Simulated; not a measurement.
# CH6BFN2 at 11 levels of theory: results, times and hardware

CH6BFN2 has 11 atoms, and is taken here as neutral and with spin multiplicity 1. A run at the CCSD(T)/def2-TZVPP level (239 basis functions) took 81 s, on 4 threads of an Intel Xeon Platinum 8259CL (Cascade Lake).

Neighbour distances include: C–F 1.38 Å, C–N 1.39 to 1.50 Å, B–N 1.64 Å, B–C 1.56 Å. Single points, computed with an electronic-structure code. Each one ran with 4 threads of an Intel Xeon Platinum 8259CL (Cascade Lake).

| Method | Basis | Energy (hartree) | Correlation energy (hartree) | HOMO–LUMO gap (eV) | Dipole (D) | Wall time | Notes |
| --- | --- | --- | --- | --- | --- | --- | --- |
| LDA | def2-TZVPP (239 functions) | −273.83744 | – | 6.10 | – | 1.4 s |  |
| BLYP-D4 | def2-TZVPP (239 functions) | −275.95503 | – | 5.95 | – | 2.2 s |  |
| B97M-V | def2-TZVPP (239 functions) | −275.97555 | – | 6.66 | – | 6.0 s |  |
| r²SCAN-D4 | def2-TZVPP (239 functions) | −275.87989 | – | 7.07 | 3.15 | 3.9 s | also forces |
| BHLYP-D4 | def2-TZVPP (239 functions) | −275.88716 | – | 10.35 | – | 2.9 s |  |
| HSE06-D4 | def2-TZVPP (239 functions) | −275.70965 | – | 7.57 | – | 3.1 s |  |
| PBE0-D4 | def2-TZVPP (239 functions) | −275.72405 | – | 8.35 | – | 2.7 s |  |
| PBE-QIDH | def2-TZVPP (239 functions) | −275.68006 | – | – | – | 4.9 s | 5 frozen orbitals |
| MP2 | def2-QZVPP (465 functions) | −275.52108 | −1.02774 | – | – | 18 s | 5 frozen orbitals |
| RPA@PBE | def2-TZVPP (239 functions) | −275.94532 | −1.51778 | – | – | 4.7 s | 5 frozen orbitals |
| CCSD(T) | def2-TZVPP (239 functions) | −275.50352 | −1.02256 | – | – | 81 s | 5 frozen orbitals |

At the same numerical settings on the same kind of machine, PBE-QIDH/def2-TZVPP took about 3.6 times as long as LDA/def2-TZVPP, RPA@PBE/def2-TZVPP about 3.5 times and CCSD(T)/def2-TZVPP about 60 times. No ratio to LDA/def2-TZVPP is drawn for r²SCAN-D4/def2-TZVPP or MP2/def2-QZVPP, since the runs differ in settings.

The CCSD(T)/def2-TZVPP run was launched with `dft run in.yaml --threads 4 --pin off --events-out ev --progress --plain --max-ram 10444MiB`.

Times are wall-clock times, each measured once on a shared host, where other jobs can slow it. The program was a development build of December 2026, and later builds may differ in speed. Unless noted, its times include a search for a lower state from other starts. Results belong to these settings; their convergence is not shown here.
